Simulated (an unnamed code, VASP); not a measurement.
# The cost of calculations on Rb2SbF6

The system is a crystal of composition Rb2SbF6. A relaxation of cell and atoms at the r²SCAN level (9 atoms, 7×7×7 k mesh) finished in 2.4 h in VASP, with 1 MPI rank on an AMD EPYC (Zen 5).

Starting cell: 9 atoms, space group Fm-3m, edges of 6.265 Å, angles of 60°, 19.32 Å³ per atom. Relaxation of cell and atoms, computed with VASP 6.6.1. Settings: plane waves to 660 eV with PAW (F, Rb_sv, Sb); a 7×7×7 k mesh; no spin polarisation. r²SCAN took 2.4 h with 1 MPI rank on an AMD EPYC (Zen 5). Result: relaxed volume 18.68 Å³/atom, no gap.

The time of r²SCAN includes a first relaxation with PBE, which took 21 min.

Starting cell: 9 atoms, space group Fm-3m, edges of 6.317 Å, angles of 60°, 19.81 Å³ per atom. Relaxation of cell and atoms, computed with the unnamed code. Settings: plane waves to 420 eV with PAW; a 6×6×6 k mesh; no spin polarisation; PBE-D3(BJ). Result: relaxed volume 19.71 Å³/atom, no gap.

Each step of the r²SCAN run was launched with `mpirun -np 1 vasp_std > vasp.out`.

Times are wall-clock times, each measured once on a host shared with other jobs, which makes it rough. The unnamed code was a development build of December 2026. Results belong to these settings; their convergence is not shown here.
